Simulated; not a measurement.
# Timings for C2H5GeLiO: HF and r²SCAN

C2H5GeLiO has 10 atoms, and is taken here as neutral and with spin multiplicity 1. A run at the r²SCAN-D4/def2-SVP level (108 basis functions) took 2.5 s, on 2 threads of an Arm Neoverse V1.

Neighbour distances include: Ge–O 1.82 Å, Li–Ge 2.91 Å, C–O 1.35 Å, C–C 1.32 Å. Single points, run with an electronic-structure code. Each run used 2 threads of an Arm Neoverse V1.

| Method | Basis | Energy (hartree) | Wall time | Notes |
| --- | --- | --- | --- | --- |
| r²SCAN-D4 | def2-SVP (108 functions) | −2238.40822 | 2.5 s | no search from other starts |
| HF | STO-3G (43 functions) | −2210.59338 | 0.22 s |  |

No cost ratio is given, since the runs differ in settings.

The r²SCAN-D4/def2-SVP run was launched with `dft run input.yaml --threads 2 --pin off --max-ram 4350MiB --events-out events.jsonl --progress --plain --runs-dir runs`.

Each time is the wall time of a single run on a host shared with other jobs, which makes it rough. The times of the program are those of a development build of December 2026. Unless noted, its times include a search for a lower state from other starts. Results belong to these settings; their convergence is not shown here.
